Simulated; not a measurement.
# Pd3Pb2Te2: results and run times by method

The system is a crystal of composition Pd3Pb2Te2. A run at the r²SCAN level (14 atoms, 4×6×6 k mesh) took 13 min, on 1 thread of an Intel Xeon Platinum 8488C (Sapphire Rapids), building on an earlier run.

Starting cell: 14 atoms, space group Pmmn, edges of 5.972, 8.714 and 6.600 Å, angles of 90°, 24.53 Å³ per atom. Relaxation of cell and atoms, computed with an electronic-structure code. Settings: plane waves to 420 eV with PAW; a 6×4×6 k mesh; no spin polarisation. PBE took 8.3 min on 4 threads of an Intel Xeon at 2.5 GHz (Skylake/Cascade Lake). Result: relaxed volume 24.84 Å³/atom, no gap.

Another cell: 14 atoms, space group Pmmn, edges of 8.534, 5.893 and 6.270 Å, angles of 90°, 22.52 Å³ per atom. Single point with forces, stress, bands on a path, DOS, Bader charges, populations and fields on a grid, run with an electronic-structure code. Settings: plane waves to 500 eV with PAW; a 4×6×6 k mesh; no spin polarisation; started from an earlier run. r²SCAN took 13 min on 1 thread of an Intel Xeon Platinum 8488C (Sapphire Rapids). Result: no gap, pressure 4.8 GPa, largest force 0.260 eV/Å.

The r²SCAN run was launched with `dft run input.yaml --threads 1 --pin off --max-ram 2560MiB --backend cpu --events-out ev --progress --plain --runs-dir out`.

Each time is the wall time of a single run on a host shared with other jobs, which makes it rough. The program was a development build of December 2026, and later builds may differ in speed. The results hold for the settings shown, and need not be converged.
